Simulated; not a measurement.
# C2H3Sb at 3 levels of theory: results, times and hardware

C2H3Sb (SMILES C=[C]=[SbH]) has 6 atoms, and is taken here as neutral and with spin multiplicity 1. A run at the CCSD(T)/def2-TZVPP level (154 basis functions) took 24 s, on 1 thread of an Intel Xeon 6975P-C (Granite Rapids). Every run below took under a minute.

Neighbour distances: C–Sb 1.98 Å, C–C 1.31 Å, Sb–H 1.73 Å, C–H 1.10 Å. Single points, computed with an electronic-structure code. Settings: core potential. Each run used 1 thread of an Intel Xeon 6975P-C (Granite Rapids).

| Method | Basis | Energy (hartree) | Correlation energy (hartree) | HOMO–LUMO gap (eV) | Dipole (D) | Wall time | Notes |
| --- | --- | --- | --- | --- | --- | --- | --- |
| PBE0 | def2-TZVPD (157 functions) | −318.11423 | – | 4.39 | 0.52 | 2.8 s | also forces |
| CCSD(T) | def2-TZVPP (154 functions) | −317.38143 | −0.70766 | – | – | 24 s | 6 frozen orbitals |

No cost ratio is given, since the runs differ in settings.

Another geometry was used too. Neighbour distances: C–Sb 1.95 Å, C–C 1.29 Å, Sb–H 1.72 Å, C–H 1.08 Å. Single point, computed with an electronic-structure code. Settings: def2-SVP (69 functions); no search from other starts; core potential. r²SCAN-D4 took 0.82 s on 1 thread of an Intel Xeon 6975P-C (Granite Rapids). Result: energy −318.15613 hartree, HOMO–LUMO gap 3.20 eV.

The CCSD(T)/def2-TZVPP run was launched with `dft run input.yaml --threads 1 --pin off --max-ram 2610MiB --events-out events.jsonl --progress --plain --runs-dir runs`.

Each time is the wall time of a single run on a host shared with other jobs, which makes it rough. The times of the program are those of a development build of December 2026. Unless noted, its times include a search for a lower state from other starts. Results belong to these settings; their convergence is not shown here.
